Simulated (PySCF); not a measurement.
# The cost of calculations on C8H19B

C8H19B (SMILES CB(C)CCC(C)(C)C) has 28 atoms, and is taken here as neutral and with spin multiplicity 1. A run at the B3LYP/6-31+G* level (200 basis functions) needed 17 s in PySCF, on 1 thread of an Arm Neoverse V2. Every run below took under a minute.

Neighbour distances: C–C 1.54 Å, B–C 1.57 to 1.58 Å, C–H 1.09 to 1.10 Å. NMR calculation, run with PySCF 2.14.0 (with in-house routines). Settings: 6-31G* (164 functions); density fitting. X3LYP took 17 s on 1 thread of an Arm Neoverse V2. Result: mean C shielding 164.5 ppm, mean H shielding 31.27 ppm, HOMO–LUMO gap 7.53 eV.

The geometry is the same as above. Single point, run with PySCF 2.14.0 (with in-house routines). Settings: 6-31+G* (200 functions); density fitting. B3LYP took 17 s on 1 thread of an Arm Neoverse V2. Result: energy −341.17692 hartree, HOMO–LUMO gap 7.34 eV, dipole 0.09 D.

Each time is the wall time of a single run on a host shared with other jobs, which makes it rough. Results belong to these settings; their convergence is not shown here.
